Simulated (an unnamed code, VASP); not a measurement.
# How long does r²SCAN take for RbCaBr3?

The system is a crystal of composition RbCaBr3. A relaxation of cell and atoms at the r²SCAN+rVV10 level (10 atoms, 4×4×4 k mesh) needed 35 s in the unnamed code, on 4 threads of an Arm Neoverse V2.

Starting cell: 10 atoms, space group Pm-3m, edges of 7.944 Å, angles of 60°, 35.45 Å³ per atom. Relaxation of cell and atoms, computed with the unnamed code. Further output: fields on a grid. Settings: plane waves to 500 eV with PAW; a 4×4×4 k mesh; no spin polarisation. r²SCAN+rVV10 took 35 s on 4 threads of an Arm Neoverse V2. Result: relaxed volume 35.67 Å³/atom, gap 4.76 eV.

The cell is the same as at the start above. Single point, computed with VASP 6.6.1. Settings: plane waves to 500 eV with PAW (Br, Ca_sv, Rb_sv); a 4×4×4 k mesh; no spin polarisation; PBEsol. Result: gap 4.04 eV, pressure 0.1 GPa.

The r²SCAN+rVV10 run was launched with `dft run input.yaml --threads 4 --pin off --max-ram 4608MiB --backend cpu --events-out ev --progress --plain --runs-dir out`.

Times are wall-clock times, each measured once on a host shared with other jobs, which makes it rough. The unnamed code was a development build of December 2026, and later builds may differ in speed. Gaps are read on the k mesh, which can miss the band edges. Results belong to these settings; their convergence is not shown here.
